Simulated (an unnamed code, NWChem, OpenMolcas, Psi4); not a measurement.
How long does CCSD(T) take for CHClGeNO?

CHClGeNO has 6 atoms, and is taken here with a charge of +1 and with spin multiplicity 1. A run at the CCSD(T)/def2-SVP level (97 basis functions) needed 50 s in the unnamed code, on 1 thread of an Arm Neoverse V1.

Neighbour distances include: Ge–Cl 2.16 Å, Ge–N 1.83 Å, C–O 1.16 Å, C–N 1.21 Å. Single points, run with the unnamed code. Settings: def2-SVP (97 functions). Each one ran with 1 thread of an Arm Neoverse V1.

Method   Energy (hartree)  Correlation energy (hartree)  HOMO–LUMO gap (eV)  Wall time  Notes
PBE      −2704.38872       –                             1.63                7.2 s
SVWN5    −2699.12921       –                             1.62                4.8 s
r²SCAN   −2704.93951       –                             1.90                19 s
HF       −2701.80284       –                             9.71                4.2 s
B3LYP    −2705.11401       –                             3.11                11 s
PBE0     −2704.45779       –                             3.56                11 s
ωB97M-V  −2704.87231       –                             7.61                1.7 min
B2PLYP   −2704.38738       –                             –                   17 s       17 frozen orbitals
MP2      −2702.60819       −0.80535                      –                   5.7 s      17 frozen orbitals
RPA@PBE  −2702.94579       −1.21737                      –                   17 s       17 frozen orbitals
CCSD(T)  −2702.65015       −0.84732                      –                   50 s       17 frozen orbitals

At the same numerical settings on the same kind of machine, r²SCAN took about 2.6 times as long as PBE, ωB97M-V about 14 times and B2PLYP about 2.4 times. No ratio to PBE is drawn for MP2, RPA@PBE or CCSD(T), because of different settings or searches for a lower state. MP2 gives 95 % of the correlation energy of CCSD(T).

The geometry is the same as above. Single points, computed with Psi4 1.11. Settings: def2-SVP (97 functions).

Method      Energy (hartree)  Correlation energy (hartree)  HOMO–LUMO gap (eV)  Hardware                                             Notes
revPBE      −2704.78507       –                             1.64                1 thread, Intel Xeon 6975P-C (Granite Rapids)        also forces
TPSS        −2705.09109       –                             1.73                1 thread, Intel Xeon 6975P-C (Granite Rapids)        also forces
HF          −2701.80284       –                             9.71                1 thread, Intel Xeon 6975P-C (Granite Rapids)
B3LYP       −2705.11401       –                             3.11                1 thread, Intel Xeon 6975P-C (Granite Rapids)        also forces
DSD-PBEP86  −2703.56836       –                             –                   1 thread, Intel Xeon 6975P-C (Granite Rapids)        17 frozen orbitals; density fitting for correlation
MP2         −2702.60819       −0.80535                      –                   1 thread, Intel Xeon 6975P-C (Granite Rapids)        17 frozen orbitals
MP3         −2702.59609       −0.79325                      –                   1 thread, Intel Xeon 6975P-C (Granite Rapids)        17 frozen orbitals
CCSD        −2702.61650       −0.81366                      –                   1 thread, Intel Xeon Platinum 8259CL (Cascade Lake)  17 frozen orbitals

MP2 gives 99 % of the correlation energy of CCSD.

The geometry is the same as above. Single points, run with OpenMolcas 26.06. Settings: def2-SVP (97 functions). Hardware for each run: 1 thread of an AMD EPYC 7R43 (Zen 3).

Method   Energy (hartree)  Correlation energy (hartree)  HOMO–LUMO gap (eV)  Notes
PBE      −2704.38872       –                             1.63
r²SCAN   −2704.93938       –                             1.90
HF       −2701.80284       –                             9.71
PBE0     −2704.45779       –                             3.56
B2PLYP   −2704.38738       –                             –                   17 frozen orbitals
MP2      −2702.60819       −0.80535                      –                   17 frozen orbitals
CCSD(T)  −2702.65015       −0.84732                      –                   17 frozen orbitals; Cholesky decomposition

The geometry is the same as above. Single points, run with NWChem 7.3.0. Settings: def2-SVP (97 functions).

Method   Energy (hartree)  Correlation energy (hartree)  HOMO–LUMO gap (eV)  Hardware                                               Notes
HF       −2701.80284       –                             –                   1 thread, AMD EPYC 9R45 (Zen 5)
B3LYP    −2705.11401       –                             3.11                1 thread, Intel Xeon Platinum 8488C (Sapphire Rapids)
MP2      −2702.60819       −0.80535                      –                   1 thread, AMD EPYC 9R45 (Zen 5)                        17 frozen orbitals
CCSD(T)  −2702.65015       −0.84732                      –                   1 thread, AMD EPYC 9R45 (Zen 5)                        17 frozen orbitals

No ratio to HF is drawn for B3LYP, MP2 or CCSD(T), since the runs differ in hardware or settings. MP2 gives 95 % of the correlation energy of CCSD(T).

The CCSD(T) (unnamed code) run was launched with:
    dft run molecule.yaml --threads 1 --pin off --max-ram 3480MiB --events-out events.jsonl --progress --plain --runs-dir runs

Each time is the wall time of a single run on a host shared with other jobs, which makes it rough. The unnamed code was a development build of December 2026, and later builds may differ in speed. Unless noted, its times include a search for a lower state from other starts. The results hold for the settings shown, and need not be converged.
